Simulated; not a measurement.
# C3H6GeN2 at 3 levels of theory: results, times and hardware

C3H6GeN2 (SMILES [GeH3][c]1cc[nH]n1) has 12 atoms, and is taken here as neutral and with spin multiplicity 1. A run at the CCSD(T)/def2-SVP level (132 basis functions) needed 12 s, on 2 threads of an Intel Xeon 6975P-C (Granite Rapids).

Neighbour distances include: Ge–C 1.94 Å, N–N 1.33 Å, C–N 1.33 to 1.35 Å, C–C 1.38 to 1.42 Å. Single points, computed with an electronic-structure code. Hardware for each run: 2 threads of an Intel Xeon 6975P-C (Granite Rapids).

| Method | Basis | Energy (hartree) | Correlation energy (hartree) | Wall time | Notes |
| --- | --- | --- | --- | --- | --- |
| MP2 | def2-TZVPP (287 functions) | −2302.55081 | −1.14629 | 7.2 s | 14 frozen orbitals |
| CCSD(T) | def2-SVP (132 functions) | −2301.91183 | −1.02508 | 12 s | 14 frozen orbitals |

No cost ratio is given, since the runs differ in settings.

Another geometry was used too. Neighbour distances include: Ge–C 1.93 Å, N–N 1.33 Å, C–N 1.32 to 1.35 Å, C–C 1.37 to 1.41 Å. Single point, run with an electronic-structure code. Settings: def2-SVP (132 functions); no search from other starts. r²SCAN-D4 took 1.6 s on 2 threads of an Intel Xeon 6975P-C (Granite Rapids). Result: energy −2303.84050 hartree, HOMO–LUMO gap 5.97 eV.

The CCSD(T)/def2-SVP run was launched with `dft run input.yaml --threads 2 --pin off --max-ram 5220MiB --events-out events.jsonl --progress --plain --runs-dir runs`.

Each time is the wall time of a single run on a host shared with other jobs, which makes it rough. The times of the program are those of a development build of December 2026. Unless noted, its times include a search for a lower state from other starts. The results hold for the settings shown, and need not be converged.
